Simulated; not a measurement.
# How long does CCSD(T) take for Al3H2?

Al3H2 has 5 atoms, and is taken here with a charge of +1 and with spin multiplicity 1. A run at the CCSD(T)/def2-TZVPP level (154 basis functions) took 4.6 s, on 4 threads of an Arm Neoverse V1, building on an earlier run. Every run below took under ten seconds.

Neighbour distances: Al–Al 2.50 to 2.78 Å, Al–H 1.60 Å. Single points, computed with an electronic-structure code. Each one ran with 4 threads of an Arm Neoverse V1.
- PBE-D4 (def2-TZVP, 123 functions; no search from other starts; started from an earlier run): 0.75 s; energy −727.78058 hartree, HOMO–LUMO gap 0.77 eV
- r²SCAN-D4 (def2-TZVP, 123 functions; no search from other starts; started from an earlier run): 1.7 s; energy −728.09242 hartree, HOMO–LUMO gap 1.00 eV
- PBE0-D4 (def2-TZVP, 123 functions): 0.95 s; energy −727.84363 hartree, HOMO–LUMO gap 2.41 eV
- CCSD(T) (def2-TZVPP, 154 functions; 15 frozen orbitals; no search from other starts; started from an earlier run): 4.6 s; energy −726.86816 hartree, correlation energy −0.23606 hartree

No ratio to PBE-D4/def2-TZVP is drawn for r²SCAN-D4/def2-TZVP, PBE0-D4/def2-TZVP or CCSD(T)/def2-TZVPP, because of different settings or a start from an earlier run.

The CCSD(T)/def2-TZVPP run was launched with `dft run in.yaml --threads 4 --pin off --events-out ev --progress --plain --max-ram 3916MiB`.

Times are wall-clock times, each measured once on a host shared with other jobs, which makes it rough. The times of the program are those of a development build of December 2026. Unless noted, its times include a search for a lower state from other starts. The results hold for the settings shown, and need not be converged.
